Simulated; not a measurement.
What PBE and PBE0 cost for Zn3Se3

Zn3Se3 has 6 atoms, and is taken here with a charge of −1 and with spin multiplicity 2. A run at the PBE0-D4/def2-SVP level (189 basis functions) needed 14 s, on 4 threads of an Arm Neoverse V2, building on an earlier run. Every run below took under a minute.

Neighbour distances: Zn–Se 2.34 Å. Single points, computed with an electronic-structure code. Settings: def2-SVP (189 functions); unrestricted; no search from other starts; started from an earlier run. Each run used 4 threads of an Arm Neoverse V2.

Method   Energy (hartree)  Wall time
PBE-D4   −12539.59356      6.0 s
PBE0-D4  −12539.90394      14 s

No cost ratio is given, because of a start from an earlier run. The highest filled level lies above zero in at least one run, where the extra charge is then held only by the finite basis.

The PBE0-D4 run was launched with:
    dft run in.yaml --threads 4 --pin off --events-out ev --progress --plain --max-ram 4787MiB

Times are wall-clock times, each measured once on a host shared with other jobs, which makes it rough. The times of the program are those of a development build of December 2026. Results belong to these settings; their convergence is not shown here.
